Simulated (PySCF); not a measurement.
# The cost of calculations on C4H4FN

C4H4FN (SMILES [H]N=CC#CCF) has 10 atoms, and is taken here as neutral and with spin multiplicity 1. An NMR calculation at the PBE0/pcSseg-1 level (122 basis functions) took 24 s in PySCF, on 1 thread of an Intel Xeon at 2.5 GHz. Every run below took under a minute.

Neighbour distances include: C–F 1.37 Å, C–N 1.27 Å, C–C 1.22 to 1.46 Å, N–H 1.03 Å. TDDFT calculation with polarisability, computed with PySCF 2.14.0 (with in-house routines). Settings: def2-SVPD (155 functions); density fitting; continuum solvent, acetonitrile. ωB97X-D (6 singlets) took 45 s on 1 thread of an Intel Xeon at 2.5 GHz. Result: lowest singlet excitation 5.06 eV, HOMO–LUMO gap 10.04 eV.

The geometry is the same as above. NMR calculation, run with PySCF 2.14.0 (with in-house routines). Settings: pcSseg-1 (122 functions); density fitting; continuum solvent, cyclohexane. PBE0 took 24 s on 1 thread of an Intel Xeon at 2.5 GHz. Result: mean C shielding 80.1 ppm, mean H shielding 23.92 ppm, HOMO–LUMO gap 6.52 eV.

Times are wall-clock times, each measured once on a host shared with other jobs, which makes it rough. The results hold for the settings shown, and need not be converged.
